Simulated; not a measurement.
The cost of calculations on Ru2Co3Al5

The system is a crystal of composition Ru2Co3Al5. A run at the r²SCAN level (10 atoms, 12×12×4 k mesh) needed 2.9 min, on 4 threads of an Intel Xeon at 2.5 GHz (Skylake/Cascade Lake).

Cell: 10 atoms, space group P4/mmm, edges of 2.924, 2.924 and 14.571 Å, angles of 90°, 12.45 Å³ per atom. Single points with forces and stress, run with an electronic-structure code. Settings: no spin polarisation. Each one ran with 4 threads of an Intel Xeon at 2.5 GHz (Skylake/Cascade Lake).

Method  Basis        k mesh   Gap (eV)  Pressure (GPa)  Largest force (eV/Å)  Wall time  Notes
PBE     PAW, 420 eV  8×8×2    none      0.2             0.047                 10 s
r²SCAN  PAW, 500 eV  12×12×4  none      −5.1            0.105                 2.9 min    also bands on a path, DOS, Bader charges, populations and fields on a grid

No ratio is drawn from the two times, since the runs differ in settings.

The r²SCAN run was launched with:
    dft run input.yaml --threads 4 --pin off --max-ram 8192MiB --backend cpu --events-out ev --progress --plain --runs-dir out

Each time is the wall time of a single run on a host shared with other jobs, which makes it rough. The program was a development build of December 2026, and later builds may differ in speed. The results hold for the settings shown, and need not be converged.
